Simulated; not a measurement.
# What PBE and HSE06 cost for W32HSe64

The system is a supercell of composition W32HSe64 with a charge of +1 per cell. A run at the HSE06 level (97 atoms, 1×1×1 shifted k mesh) took 73 s, on one NVIDIA H100 GPU and 4 threads of an AMD EPYC 7R13 (Zen 3), building on an earlier run. Every run below took under five minutes.

Cell: 97 atoms, edges of 13.000, 13.000 and 12.826 Å, angles of 90°, 90° and 120°, 19.35 Å³ per atom. Single points with forces, computed with an electronic-structure code. Settings: no spin polarisation. Each run used one NVIDIA H100 GPU and 4 threads of an AMD EPYC 7R13 (Zen 3).

| Method | Basis | k mesh | Gap (eV) | Largest force (eV/Å) | Wall time | Notes |
| --- | --- | --- | --- | --- | --- | --- |
| PBE | PAW (an earlier set), 420 eV | 2×2×2 shifted | 0.97 | 0.048 | 29 s | started from an earlier run; also populations and analysis of states |
| r²SCAN | PAW (an earlier set), 500 eV | 1×1×1 shifted | 1.25 | 0.378 | 5.2 s |  |
| HSE06 | PAW (an earlier set), 420 eV | 1×1×1 shifted | 1.62 | 0.564 | 73 s | started from an earlier run; also populations and analysis of states |

No ratio to PBE is drawn for r²SCAN or HSE06, since the runs differ in settings.

Each time is the wall time of a single run on a host shared with other jobs, which makes it rough. Other jobs may have used the GPU too. The program was a development build of December 2026, and later builds may differ in speed. Gaps lie between the cell's highest filled and lowest empty level on the k mesh. Results belong to these settings; their convergence is not shown here.
